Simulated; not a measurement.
# CH5GaMgSe at 2 levels of theory: results, times and hardware

CH5GaMgSe has 9 atoms, and is taken here as neutral and with spin multiplicity 1. A run at the r²SCAN-D4/def2-SVP level (121 basis functions) needed 2.5 s, on 2 threads of an Arm Neoverse V2.

Neighbour distances include: Ga–Se 2.65 Å, Mg–Se 3.13 Å, Mg–Ga 2.93 Å, Mg–C 2.14 Å. Single points, run with an electronic-structure code. Each run used 2 threads of an Arm Neoverse V2.
- r²SCAN-D4 (def2-SVP, 121 functions; no search from other starts): 2.5 s; energy −4566.89492 hartree
- HF (STO-3G, 55 functions): 2.1 s; energy −4511.78524 hartree

No cost ratio is given, since the runs differ in settings.

The r²SCAN-D4/def2-SVP run was launched with `dft run input.yaml --threads 2 --pin off --max-ram 4350MiB --events-out events.jsonl --progress --plain --runs-dir runs`.

Each time is the wall time of a single run on a host shared with other jobs, which makes it rough. The program was a development build of December 2026, and later builds may differ in speed. Unless noted, its times include a search for a lower state from other starts. The results hold for the settings shown, and need not be converged.
